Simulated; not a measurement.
What r²SCAN and CCSD(T) cost for NSO2

NSO2 (SMILES O=[N+]1OS1) has 4 atoms, and is taken here with a charge of +1 and with spin multiplicity 1. A run at the CCSD(T)/def2-TZVPP level (135 basis functions) needed 43 s, on 1 thread of an Intel Xeon at 2.5 GHz (Skylake/Cascade Lake). Every run below took under a minute.

Neighbour distances: S–O 1.90 Å, N–S 1.73 Å, N–O 1.15 to 1.30 Å. Single points, run with an electronic-structure code. Each one ran with 1 thread of an Intel Xeon at 2.5 GHz (Skylake/Cascade Lake).

Method   Basis                       Energy (hartree)  Correlation energy (hartree)  HOMO–LUMO gap (eV)  Wall time  Notes
PBE0     def2-TZVPD (163 functions)  −602.60138        –                             4.02                11 s       also forces
CCSD(T)  def2-TZVPP (135 functions)  −602.12885        −0.89575                      –                   43 s       8 frozen orbitals

No ratio is drawn from the two times, since the runs differ in settings.

Another geometry was used too. Neighbour distances: S–O 1.75 Å, N–S 1.60 Å, N–O 1.15 to 1.35 Å. Single point, computed with an electronic-structure code. Settings: def2-SVP (60 functions); no search from other starts. r²SCAN-D4 took 2.5 s on 1 thread of an Intel Xeon at 2.5 GHz (Skylake/Cascade Lake). Result: energy −602.43215 hartree.

The CCSD(T)/def2-TZVPP run was launched with:
    dft run input.yaml --threads 1 --pin off --max-ram 2610MiB --events-out events.jsonl --progress --plain --runs-dir runs

Each time is the wall time of a single run on a host shared with other jobs, which makes it rough. The times of the program are those of a development build of December 2026. Unless noted, its times include a search for a lower state from other starts. The results hold for the settings shown, and need not be converged.
